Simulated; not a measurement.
# What PBE and RPA@PBE cost for C10H15ClO4PTc

C10H15ClO4PTc has 32 atoms, and is taken here as neutral and with spin multiplicity 1. A run at the RPA@PBE/def2-SVP level (338 basis functions) finished in 6.5 s, on one NVIDIA H100 GPU and 2 threads of an AMD EPYC 7R13 (Zen 3), building on an earlier run. Every run below took under ten seconds.

Neighbour distances include: Tc–Cl 2.50 Å, Tc–P 2.48 Å, Tc–C 1.90 to 1.98 Å, C–P 1.84 to 1.85 Å. Single points, run with an electronic-structure code. Settings: no search from other starts; core potential; started from an earlier run. Each run used one NVIDIA H100 GPU and 2 threads of an AMD EPYC 7R13 (Zen 3).

| Method | Basis | Energy (hartree) | Correlation energy (hartree) | HOMO–LUMO gap (eV) | Wall time | Notes |
| --- | --- | --- | --- | --- | --- | --- |
| PBE-D4 | def2-SVP (338 functions) | −1571.74824 | – | 2.88 | 2.9 s |  |
| r²SCAN-D4 | def2-TZVP (638 functions) | −1573.54532 | – | 3.28 | 3.8 s | density fitting |
| HSE06-D4 | def2-TZVP (638 functions) | −1572.80306 | – | 4.20 | 4.1 s | density fitting |
| PBE0-D4 | def2-SVP (338 functions) | −1571.78357 | – | 4.92 | 2.9 s |  |
| MP2 | def2-SVP (338 functions) | −1569.39981 | −2.84377 | – | 3.5 s | 24 frozen orbitals |
| RPA@PBE | def2-SVP (338 functions) | −1570.65537 | −4.28962 | – | 6.5 s | 24 frozen orbitals |

No ratio to PBE-D4/def2-SVP is drawn for the higher levels, because of different settings or a start from an earlier run.

The RPA@PBE/def2-SVP run was launched with `dft run in.yaml --threads 2 --pin off --events-out ev --progress --plain --max-ram 22528MiB --backend cuda --devices 0, --max-vram 18GiB`.

Each time is the wall time of a single run on a host shared with other jobs, which makes it rough. Other jobs may have used the GPU too. The program was a development build of December 2026, and later builds may differ in speed. Results belong to these settings; their convergence is not shown here.
